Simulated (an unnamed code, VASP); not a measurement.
What r²SCAN cost for LiGaH4

The system is a crystal of composition LiGaH4. A relaxation of cell and atoms at the r²SCAN+rVV10 level (6 atoms, 8×8×6 k mesh) finished in 1.9 h in VASP, with 1 MPI rank on an Intel Xeon (Emerald Rapids).

Starting cell: 6 atoms, space group C2/m, edges of 4.909, 4.909 and 4.790 Å, angles of 117.9°, 117.9° and 33.4°, 9.23 Å³ per atom. Relaxation of cell and atoms, run with VASP 6.6.1. Settings: plane waves to 830 eV with PAW (Ga_d, H, Li_sv); an 8×8×6 k mesh; no spin polarisation. r²SCAN+rVV10 took 1.9 h with 1 MPI rank on an Intel Xeon (Emerald Rapids). Result: relaxed volume 9.22 Å³/atom, gap 3.13 eV.

The time of r²SCAN+rVV10 includes a first relaxation with PBE, which took 56 min.

Starting cell: 6 atoms, space group P1, edges of 4.899, 4.887 and 4.793 Å, angles of 117.8°, 116.8° and 33.5°, 9.25 Å³ per atom. Relaxation of cell and atoms, run with the unnamed code. Further output: fields on a grid. Settings: plane waves to 420 eV with PAW; a 6×6×4 k mesh; no spin polarisation; PBEsol. Result: relaxed volume 9.84 Å³/atom, gap 3.47 eV.

Each step of the r²SCAN+rVV10 run was launched with:
    mpirun -np 1 vasp_std > vasp.out

Times are wall-clock times, each measured once on a host shared with other jobs, which makes it rough. The unnamed code was a development build of December 2026. Gaps are read on the k mesh, which can miss the band edges. The results hold for the settings shown, and need not be converged.
